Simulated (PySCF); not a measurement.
# How long does WP04 take for C5HFN2?

C5HFN2 (SMILES N#CC#CC(F)C#N) has 9 atoms, and is taken here as neutral and with spin multiplicity 1. An NMR calculation at the WP04/IGLO-II level (182 basis functions) finished in 17 s in PySCF, on 1 thread of an Arm Neoverse V2.

Neighbour distances: C–F 1.38 Å, C–N 1.14 to 1.15 Å, C–C 1.21 to 1.46 Å, C–H 1.10 Å. NMR calculations with field gradients, run with PySCF 2.14.0 (with in-house routines). Settings: density fitting. Hardware for each run: 1 thread of an Arm Neoverse V2.
- PBE (pcSseg-1, 141 functions; also a triplet excitation): 16 s; mean C shielding 95.3 ppm, mean H shielding 25.58 ppm, HOMO–LUMO gap 4.62 eV
- WP04 (IGLO-II, 182 functions): 17 s; mean C shielding 95.5 ppm, mean H shielding 26.84 ppm, HOMO–LUMO gap 5.73 eV

No cost ratio is given, since the runs differ in settings.

Times are wall-clock times, each measured once on a host shared with other jobs, which makes it rough. The results hold for the settings shown, and need not be converged.
